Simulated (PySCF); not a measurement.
# C7H12GaN: results and run times by method

C7H12GaN (SMILES Cc1ccc[n+]([GaH3-])c1C) has 21 atoms, and is taken here as neutral and with spin multiplicity 1. An NMR calculation at the PBE0/pcSseg-1 level (237 basis functions) finished in 59 s in PySCF, on 1 thread of an Arm Neoverse V1.

Neighbour distances include: Ga–N 2.13 Å, C–N 1.34 to 1.35 Å, C–C 1.38 to 1.50 Å, Ga–H 1.59 Å. NMR calculations, run with PySCF 2.14.0 (with in-house routines). Settings: pcSseg-1 (237 functions); density fitting. Hardware for each run: 1 thread of an Arm Neoverse V1.

| Method | Mean C shielding (ppm) | Mean H shielding (ppm) | HOMO–LUMO gap (eV) | Wall time | Notes |
| --- | --- | --- | --- | --- | --- |
| PBE0 | 73.2 | 26.77 | 6.16 | 59 s | continuum solvent, tetrahydrofuran |
| ωB97X-D | 73.1 | 26.90 | 9.15 | 80 s |  |

No ratio is drawn from the two times, since the runs differ in settings.

Each time is the wall time of a single run on a host shared with other jobs, which makes it rough. Results belong to these settings; their convergence is not shown here.
